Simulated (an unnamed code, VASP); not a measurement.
# TlF: results and run times by method

The system is a crystal of composition TlF. A run at the G₀W₀@PBE level (2 atoms, 6×6×6 k mesh) needed 72 s in the unnamed code, on one NVIDIA H100 GPU and 2 threads of an AMD EPYC 7R13 (Zen 3).

Cell: 2 atoms, space group F-43m, edges of 4.261 Å, angles of 60°, 27.35 Å³ per atom. Single points, computed with the unnamed code. Settings: no spin polarisation.

| Method | Basis | k mesh | Gap (eV) | Pressure (GPa) | Wall time | Hardware | Notes |
| --- | --- | --- | --- | --- | --- | --- | --- |
| PBE | PAW, 420 eV | 8×8×8 | 3.02 | 1.7 | 1.6 s | 2 threads, Arm Neoverse V2 | also forces, stress and bands on a path |
| r²SCAN | PAW, 500 eV | 6×6×6 | 3.31 | 0.0 | 2.2 s | 4 threads, Arm Neoverse N1 | also forces and stress |
| HSE06 | PAW, 420 eV | 6×6×6 | 3.93 | 1.3 | 43 s | 2 threads, Arm Neoverse V2 | also forces, stress, bands on a path and fields on a grid |
| PBE0 | PAW, 420 eV | 6×6×6 | 4.63 | 1.2 | 43 s | 2 threads, Arm Neoverse V2 | also forces, stress and bands on a path |
| G₀W₀@HSE06 | PAW, 420 eV | 6×6×6 | 5.23 | – | 98 s | 1 × NVIDIA H100 + 2 threads, AMD EPYC 7R13 (Zen 3) | 299 empty bands; screening to 180 eV; contour deformation |
| G₀W₀@PBE | PAW, 420 eV | 6×6×6 | 4.75 | – | 72 s | 1 × NVIDIA H100 + 2 threads, AMD EPYC 7R13 (Zen 3) | 581 empty bands; screening to 260 eV; contour deformation |
| G₀W₀@PBE0 | PAW, 420 eV | 6×6×6 | 5.47 | – | 42 s | 1 × NVIDIA H100 + 2 threads, AMD EPYC 7R13 (Zen 3) | 299 empty bands; screening to 180 eV; contour deformation |

No ratio to PBE is drawn for the higher levels, since the runs differ in hardware or settings. The 5.23 eV of G₀W₀@HSE06 is a quasiparticle gap; its starting point has 3.93 eV.

The cell is the same as above. Single points, computed with VASP 6.6.1. Settings: no spin polarisation.

| Method | Basis | k mesh | Gap (eV) | Pressure (GPa) | Notes |
| --- | --- | --- | --- | --- | --- |
| PBE | PAW (F, Tl_d), 600 eV | 4×4×4 | 3.02 | 1.5 |  |
| r²SCAN | PAW (F, Tl_d), 660 eV | 8×8×8 | 3.31 | −0.1 |  |
| HSE06 | PAW (F, Tl_d), 520 eV | 4×4×4 | 3.93 | 1.2 |  |
| G₀W₀@PBE | PAW (F_GW, Tl_d_GW), 500 eV | 4×4×4 | 4.51 | – | 99 bands; screening to 80 eV; PRECFOCK = Fast |

The 4.51 eV of G₀W₀@PBE is a quasiparticle gap; its starting point has 3.02 eV.

The starting cell is the same as above. Relaxation of cell and atoms, computed with VASP 6.6.1. Settings: plane waves to 600 eV with PAW (F, Tl_d); a 4×4×4 k mesh; no spin polarisation. HSE06 result: relaxed volume 28.68 Å³/atom, gap 4.10 eV.

Starting cell: 2 atoms, space group F-43m, edges of 4.354 Å, angles of 60°, 29.19 Å³ per atom. Relaxations of cell and atoms, computed with the unnamed code. Settings: a 6×6×6 k mesh; no spin polarisation. Each run used 2 threads of an Arm Neoverse V2.

| Method | Basis | Relaxed volume (Å³/atom) | Gap (eV) | Wall time |
| --- | --- | --- | --- | --- |
| LDA | PAW, 420 eV | 25.12 | 2.62 | 3.1 s |
| r²SCAN | PAW, 500 eV | 27.35 | 3.31 | 6.0 s |

No ratio is drawn from the two times, since the runs differ in settings.

The r²SCAN (unnamed code, relaxation) run was launched with `dft run input.yaml --threads 2 --pin off --max-ram 2211MiB --backend cpu --events-out ev --progress --plain --runs-dir out`.

Times are wall-clock times, each measured once on a shared host, where other jobs can slow it. Other jobs may have used the GPU too. The times of the unnamed code are those of a development build of December 2026. Gaps are read on the k mesh, which can miss the band edges. The results hold for the settings shown, and need not be converged.
